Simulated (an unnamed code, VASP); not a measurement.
Ag16In3Ga13S32 at 3 levels of theory: results, times and hardware

The system is a periodic cell of composition Ag16In3Ga13S32. A run at the HSE06 level (64 atoms, 1×1×1 k mesh) finished in 22 min in VASP, on one NVIDIA H100 GPU and 1 MPI rank on an AMD EPYC 7R13 (Zen 3).

Cell: 64 atoms, space group P1, edges of 11.344, 11.359 and 10.662 Å, angles of 90°, 21.47 Å³ per atom. Single points with forces and stress, run with VASP 6.6.1. Settings: no spin polarisation.

Method  Basis                            k mesh         Gap (eV)  Pressure (GPa)  Largest force (eV/Å)  Wall time  Hardware                                             Notes
PBEsol  PAW (Ag, Ga_d, In_d, S), 500 eV  1×1×1 shifted  1.75      −0.1            0.032                 17 min     1 MPI rank, Intel Xeon (Emerald Rapids)              symmetry off; also fields on a grid
r²SCAN  PAW (Ag, Ga_d, In_d, S), 520 eV  1×1×1          1.31      1.8             0.452                 39 min     1 MPI rank, AMD EPYC (Zen 5)
HSE06   PAW (Ag, Ga_d, In_d, S), 520 eV  1×1×1          2.04      2.3             0.526                 22 min     1 × NVIDIA H100 + 1 MPI rank, AMD EPYC 7R13 (Zen 3)  PRECFOCK = Fast

No ratio to PBEsol is drawn for r²SCAN or HSE06, since the runs differ in hardware and settings. The times of r²SCAN and HSE06 include a first step with PBE, which took 9.1 min and 2.9 min.

The cell is the same as above. Single points with forces, populations and analysis of states, computed with the unnamed code. Settings: a 1×1×1 k mesh; no spin polarisation. Hardware for each run: one NVIDIA GB200 GPU and 8 threads of an Arm Neoverse V2.

Method  Basis        Gap (eV)  Largest force (eV/Å)
r²SCAN  PAW, 500 eV  1.33      0.478
HSE06   PAW, 420 eV  2.03      0.530

Each step of the HSE06 (VASP) run was launched with:
    mpirun -np 1 vasp_gam > vasp.out

Times are wall-clock times, each measured once on a host shared with other jobs, which makes it rough. Other jobs may have used the GPU too. Gaps are read on the k mesh, which can miss the band edges. The results hold for the settings shown, and need not be converged.
